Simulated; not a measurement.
# CCrO: results and run times by method

CCrO has 3 atoms, and is taken here with a charge of −1 and with spin multiplicity 2. A geometry optimisation at the B3LYP/def2-TZVPD level (125 basis functions) needed 8.4 min, on 4 threads of an Intel Xeon 6975P-C (Granite Rapids). Every run below took under ten minutes.

Neighbour distances at the start: Cr–C 1.90 Å, C–O 1.16 Å. Geometry optimisations, computed with an electronic-structure code. Settings: def2-TZVPD (125 functions); unrestricted. Each one ran with 4 threads of an Intel Xeon 6975P-C (Granite Rapids).
- B3LYP: 8.4 min; energy −1157.79797 hartree
- PBE0: 6.9 min; energy −1157.42551 hartree

No cost ratio is given, because of possibly different numbers of steps. ⟨S²⟩ of the unrestricted determinant reaches 2.67, against 0.75 for a pure spin state.

The B3LYP run was launched with `dft run input.yaml --threads 4 --pin off --max-ram 10240MiB --backend cpu --events-out ev --progress --plain --runs-dir out`.

Each time is the wall time of a single run on a host shared with other jobs, which makes it rough. The program was a development build of December 2026, and later builds may differ in speed. Unless noted, its times include a search for a lower state from other starts. The results hold for the settings shown, and need not be converged.
